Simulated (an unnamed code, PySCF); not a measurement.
# C3H13NSi2: results and run times by method

C3H13NSi2 (SMILES CN(C)[SiH2]C[SiH3]) has 19 atoms, and is taken here as neutral and with spin multiplicity 1.

Neighbour distances include: Si–N 1.72 Å, Si–C 1.90 Å, C–N 1.44 Å, Si–H 1.46 to 1.48 Å. Single points, computed with the unnamed code. Hardware for each run: 4 threads of an Arm Neoverse V1.

| Method | Basis | Energy (hartree) | Wall time | Notes |
| --- | --- | --- | --- | --- |
| r²SCAN-D4 | def2-SVP (157 functions) | −755.41422 | 2.3 s | no search from other starts |
| HF | STO-3G (51 functions) | −744.77575 | 0.22 s |  |

No ratio is drawn from the two times, since the runs differ in settings.

Another geometry was used too. Neighbour distances include: Si–N 1.72 Å, Si–C 1.89 Å, C–N 1.44 Å, Si–H 1.46 to 1.48 Å. NMR calculation with field gradients, computed with PySCF 2.14.0 (with in-house routines). Settings: pcSseg-1 (181 functions); density fitting; continuum solvent, chloroform; PBE0. Result: mean C shielding 163.3 ppm, mean H shielding 28.86 ppm, HOMO–LUMO gap 6.99 eV.

The r²SCAN-D4/def2-SVP run was launched with `dft run input.yaml --threads 4 --pin off --max-ram 7830MiB --events-out events.jsonl --progress --plain --runs-dir runs`.

Times are wall-clock times, each measured once on a shared host, where other jobs can slow it. The unnamed code was a development build of December 2026, and later builds may differ in speed. Unless noted, its times include a search for a lower state from other starts. Results belong to these settings; their convergence is not shown here.
